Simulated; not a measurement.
# How long does HSE06 take for CuSi23O48?

The system is a supercell of composition CuSi23O48 with a charge of −1 per cell. A run at the HSE06 level (72 atoms, 1×1×1 shifted k mesh) took 17 s, on one NVIDIA GB200 GPU and 8 threads of an Arm Neoverse V2. Every run below took under a minute.

Cell: 72 atoms, edges of 8.389, 8.389 and 8.036 Å, angles of 90°, 7.85 Å³ per atom. Single point with forces, populations and analysis of states, computed with an electronic-structure code. Settings: plane waves to 420 eV with PAW; a 1×1×1 shifted k mesh; spin-polarised; symmetry off. HSE06 took 17 s on one NVIDIA GB200 GPU and 8 threads of an Arm Neoverse V2. Result: gap 3.08 eV, largest force 0.224 eV/Å, net moment 2.00 μB.

Another structure of this composition, at the start: 72 atoms, edges of 9.902, 9.902 and 10.886 Å, angles of 90°, 90° and 120°, 12.84 Å³ per atom. Relaxation of the atoms, run with an electronic-structure code. Further output: populations. Settings: plane waves to 420 eV with PAW; a 1×1×1 shifted k mesh; no spin polarisation; symmetry off. PBEsol took 6.9 s on one NVIDIA GB200 GPU and 8 threads of an Arm Neoverse V2. Result: gap 0.54 eV.

The HSE06 run was launched with `dft run in.yaml --threads 8 --pin off --max-ram 118750MiB --runs-dir r --events-out ev --progress --plain --backend cuda --devices 0, --max-vram 170GiB`.

Times are wall-clock times, each measured once on a shared host, where other jobs can slow it. Other jobs may have used the GPU too. The program was a development build of December 2026, and later builds may differ in speed. With spin, its times can include a search for a lower state. Gaps lie between the cell's highest filled and lowest empty level on the k mesh. The 1×1×1 mesh is coarse, and a denser one would cost more. The results hold for the settings shown, and need not be converged.
